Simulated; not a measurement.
# C5H9NSe: results and run times by method

C5H9NSe (SMILES CCCC[Se]C#N) has 16 atoms, and is taken here as neutral and with spin multiplicity 1. A run at the r²SCAN-D4/def2-SVP level (161 basis functions) needed 2.3 s, on 4 threads of an Arm Neoverse V2. Every run below took under ten seconds.

Neighbour distances: C–Se 1.81 to 1.98 Å, C–N 1.15 Å, C–C 1.52 to 1.53 Å, C–H 1.09 Å. Single points, computed with an electronic-structure code. Each one ran with 4 threads of an Arm Neoverse V2.
- r²SCAN-D4 (def2-SVP, 161 functions; no search from other starts): 2.3 s; energy −2651.59424 hartree
- HF (STO-3G, 57 functions): 0.26 s; energy −2619.57060 hartree

No cost ratio is given, since the runs differ in settings.

The r²SCAN-D4/def2-SVP run was launched with `dft run input.yaml --threads 4 --pin off --max-ram 7830MiB --events-out events.jsonl --progress --plain --runs-dir runs`.

Each time is the wall time of a single run on a host shared with other jobs, which makes it rough. The program was a development build of December 2026, and later builds may differ in speed. Unless noted, its times include a search for a lower state from other starts. Results belong to these settings; their convergence is not shown here.
